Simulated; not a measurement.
# How long does HSE06 take for La8Al7CO24?

The system is a supercell of composition La8Al7CO24. A run at the HSE06 level (40 atoms, 1×1×1 shifted k mesh) finished in 38 s, on one NVIDIA H100 GPU and 2 threads of an AMD EPYC 7R13 (Zen 3).

Cell: 40 atoms, edges of 7.544 Å, angles of 90°, 10.73 Å³ per atom. Single point with forces, populations, fields on a grid and analysis of states, computed with an electronic-structure code. Settings: plane waves to 420 eV with PAW; a 1×1×1 shifted k mesh; spin-polarised; symmetry off. HSE06 took 38 s on one NVIDIA H100 GPU and 2 threads of an AMD EPYC 7R13 (Zen 3). Result: gap 3.39 eV, largest force 0.381 eV/Å, net moment 1.00 μB.

Starting cell: 40 atoms, edges of 7.544 Å, angles of 90°, 10.73 Å³ per atom. Its atoms' positions may differ from those above. Relaxation of the atoms, run with an electronic-structure code. Further output: populations. Settings: plane waves to 420 eV with PAW; a 1×1×1 shifted k mesh; spin-polarised; symmetry off. PBEsol took 28 s on one NVIDIA H100 GPU and 2 threads of an AMD EPYC 7R13 (Zen 3). Result: gap 1.50 eV, net moment 1.00 μB.

The HSE06 run was launched with `dft run in.yaml --threads 2 --pin off --max-ram 30400MiB --runs-dir r --events-out ev --progress --plain --backend cuda --devices 0, --max-vram 18GiB`.

Each time is the wall time of a single run on a shared host, where other jobs can slow it. Other jobs may have used the GPU too. The program was a development build of December 2026, and later builds may differ in speed. With spin, its times can include a search for a lower state. Gaps lie between the cell's highest filled and lowest empty level on the k mesh. The 1×1×1 mesh is coarse, and a denser one would cost more. Results belong to these settings; their convergence is not shown here.
